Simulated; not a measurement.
# GaNO2F2 at 3 levels of theory: results, times and hardware

GaNO2F2 (SMILES O=[N+]([O-])[Ga]([F])[F]) has 6 atoms, and is taken here as neutral and with spin multiplicity 1. A run at the CCSD(T)/def2-SVP level (102 basis functions) finished in 18 s, on 1 thread of an Intel Xeon 6975P-C (Granite Rapids).

Neighbour distances: Ga–F 1.73 Å, Ga–N 1.96 Å, N–O 1.21 Å. Single points, run with an electronic-structure code. Hardware for each run: 1 thread of an Intel Xeon 6975P-C (Granite Rapids).

| Method | Basis | Energy (hartree) | Correlation energy (hartree) | Wall time | Notes |
| --- | --- | --- | --- | --- | --- |
| MP2 | def2-TZVPP (203 functions) | −2327.84377 | −1.39729 | 6.9 s | 14 frozen orbitals |
| CCSD(T) | def2-SVP (102 functions) | −2326.82747 | −1.14605 | 18 s | 14 frozen orbitals |

No ratio is drawn from the two times, since the runs differ in settings.

Another geometry was used too. Neighbour distances: Ga–F 1.78 to 1.79 Å, Ga–N 2.20 Å, N–O 1.18 Å. Single point, computed with an electronic-structure code. Settings: def2-SVP (102 functions); no search from other starts. r²SCAN-D4 took 1.4 s on 1 thread of an Intel Xeon 6975P-C (Granite Rapids). Result: energy −2328.97240 hartree, HOMO–LUMO gap 3.35 eV.

The CCSD(T)/def2-SVP run was launched with `dft run input.yaml --threads 1 --pin off --max-ram 2610MiB --events-out events.jsonl --progress --plain --runs-dir runs`.

Times are wall-clock times, each measured once on a host shared with other jobs, which makes it rough. The times of the program are those of a development build of December 2026. Unless noted, its times include a search for a lower state from other starts. Results belong to these settings; their convergence is not shown here.
